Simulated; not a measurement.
How long does RPA@PBE take for GeNHO?

GeNHO has 4 atoms, and is taken here as neutral and with spin multiplicity 1. A run at the RPA@PBE/cc-pVDZ level (60 basis functions) needed 18 s, on 1 thread of an Intel Xeon Platinum 8259CL (Cascade Lake).

Neighbour distances: Ge–N 1.93 Å, N–O 1.18 Å, Ge–H 1.59 Å. Single points, run with an electronic-structure code. Settings: cc-pVDZ (60 functions). Each one ran with 1 thread of an Intel Xeon Platinum 8259CL (Cascade Lake).

Method   Energy (hartree)  Correlation energy (hartree)  Dipole (D)  Wall time  Notes
PBE      −2207.01180       –                             –           14 s       unrestricted
revPBE   −2207.26913       –                             –           13 s       unrestricted
B97M-V   −2207.02271       –                             –           56 s       unrestricted
r²SCAN   −2207.37564       –                             1.01        30 s       unrestricted; also forces
HF       −2205.12315       –                             –           12 s       unrestricted
B3LYP    −2207.49463       –                             –           14 s       unrestricted
PBE0     −2207.04345       –                             1.31        14 s       unrestricted; also forces
ωB97M-V  −2207.28866       –                             1.34        54 s       unrestricted; also forces
B2PLYP   −2206.91224       –                             –           20 s       16 frozen orbitals; unrestricted
MP2      −2205.50530       −0.42771                      –           6.0 s      16 frozen orbitals
RPA@PBE  −2205.73993       −0.68888                      –           18 s       16 frozen orbitals; unrestricted

No ratio to PBE is drawn for the higher levels, because of different settings or searches for a lower state. ⟨S²⟩ of the unrestricted determinant reaches 1.22, against 0.00 for a pure spin state.

The RPA@PBE run was launched with:
    dft run in.yaml --threads 1 --pin off --events-out ev --progress --plain --max-ram 2393MiB

Times are wall-clock times, each measured once on a host shared with other jobs, which makes it rough. The program was a development build of December 2026, and later builds may differ in speed. Unless noted, its times include a search for a lower state from other starts. Results belong to these settings; their convergence is not shown here.
